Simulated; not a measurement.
# What HF and r²SCAN cost for CH2GeOSn

CH2GeOSn has 6 atoms, and is taken here as neutral and with spin multiplicity 1. A run at the r²SCAN-D4/def2-SVP level (96 basis functions) needed 3.6 s, on 1 thread of an Arm Neoverse V1. Every run below took under ten seconds.

Neighbour distances include: Sn–Ge 3.17 Å, Sn–O 2.30 Å, Sn–C 2.18 Å, Ge–O 1.83 Å. Single points, computed with an electronic-structure code. Each run used 1 thread of an Arm Neoverse V1.

| Method | Basis | Energy (hartree) | Wall time | Notes |
| --- | --- | --- | --- | --- |
| r²SCAN-D4 | def2-SVP (96 functions) | −2405.44055 | 3.6 s | no search from other starts; core potential |
| HF | STO-3G (57 functions) | −8127.36147 | 1.1 s |  |

No ratio is drawn from the two times, since the runs differ in settings.

The r²SCAN-D4/def2-SVP run was launched with `dft run input.yaml --threads 1 --pin off --max-ram 2610MiB --events-out events.jsonl --progress --plain --runs-dir runs`.

Each time is the wall time of a single run on a shared host, where other jobs can slow it. The program was a development build of December 2026, and later builds may differ in speed. Unless noted, its times include a search for a lower state from other starts. Results belong to these settings; their convergence is not shown here.
